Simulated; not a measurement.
# C4H16P2Pt at 3 levels of theory: results, times and hardware

C4H16P2Pt has 23 atoms, and is taken here with a charge of −1 and with spin multiplicity 2. A run at the PBE0-D4/def2-TZVPD level (421 basis functions) took 3.0 min, on 4 threads of an Arm Neoverse N1. Every run below took under five minutes.

Neighbour distances include: Pt–P 2.27 Å, C–P 1.83 Å, Pt–H 1.66 Å, P–H 1.42 Å. Single points, computed with an electronic-structure code. Settings: def2-TZVPD (421 functions); unrestricted; no search from other starts; core potential. Each one ran with 4 threads of an Arm Neoverse N1.

| Method | Energy (hartree) | Wall time | Notes |
| --- | --- | --- | --- |
| PBE-D4 | −963.78174 | 77 s | started from an earlier run |
| r²SCAN-D4 | −964.17593 | 2.7 min | started from an earlier run |
| PBE0-D4 | −963.81578 | 3.0 min |  |

No ratio to PBE-D4 is drawn for r²SCAN-D4 or PBE0-D4, because of different settings or a start from an earlier run. The highest filled level lies above zero in at least one run, where the extra charge is then held only by the finite basis.

The PBE0-D4 run was launched with `dft run in.yaml --threads 4 --pin off --events-out ev --progress --plain --max-ram 8704MiB`.

Each time is the wall time of a single run on a host shared with other jobs, which makes it rough. The program was a development build of December 2026, and later builds may differ in speed. The results hold for the settings shown, and need not be converged.
